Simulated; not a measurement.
# Timings for In6Sb6H18: PBE, RPA@PBE and more

In6Sb6H18 has 30 atoms, and is taken here as neutral and with spin multiplicity 1. A run at the RPA@PBE/def2-SVP level (402 basis functions) needed 25 s, on one NVIDIA H100 GPU and 2 threads of an AMD EPYC 7R13 (Zen 3), building on an earlier run. Every run below took under a minute.

Neighbour distances: In–Sb 2.81 to 2.91 Å, Sb–H 1.72 Å, In–H 1.74 to 1.75 Å. Single points, run with an electronic-structure code. Settings: no search from other starts; core potential; started from an earlier run. Hardware for each run: one NVIDIA H100 GPU and 2 threads of an AMD EPYC 7R13 (Zen 3).

| Method | Basis | Energy (hartree) | Correlation energy (hartree) | HOMO–LUMO gap (eV) | Dipole (D) | Wall time | Notes |
| --- | --- | --- | --- | --- | --- | --- | --- |
| PBE-D4 | def2-TZVP (708 functions) | −2593.33710 | – | 3.15 | 3.15 | 18 s | density fitting; also forces |
| revPBE-D4 | def2-TZVP (708 functions) | −2593.99606 | – | 3.17 | – | 20 s | density fitting |
| r²SCAN-D4 | def2-TZVP (708 functions) | −2594.34177 | – | 3.53 | – | 21 s | density fitting |
| B3LYP-D4 | def2-TZVP (708 functions) | −2594.32952 | – | 4.26 | – | 23 s | density fitting |
| PBE0-D4 | def2-TZVP (708 functions) | −2593.42524 | – | 4.71 | 3.47 | 18 s | density fitting; also forces |
| r²SCANh-D4 | def2-TZVP (708 functions) | −2594.19043 | – | 4.09 | – | 21 s | density fitting |
| MP2 | def2-SVP (402 functions) | −2582.68844 | −1.33583 | – | – | 21 s | 48 frozen orbitals |
| RPA@PBE | def2-SVP (402 functions) | −2583.55425 | −2.42591 | – | – | 25 s | 48 frozen orbitals |

No ratio to PBE-D4/def2-TZVP is drawn for the higher levels, because of different settings or a start from an earlier run. A busy host probably lengthened several of these runs.

The RPA@PBE/def2-SVP run was launched with `dft run in.yaml --threads 2 --pin off --events-out ev --progress --plain --max-ram 32768MiB --backend cuda --devices 0, --max-vram 18GiB`.

Times are wall-clock times, each measured once on a shared host, where other jobs can slow it. Other jobs may have used the GPU too. The times of the program are those of a development build of December 2026. The results hold for the settings shown, and need not be converged.
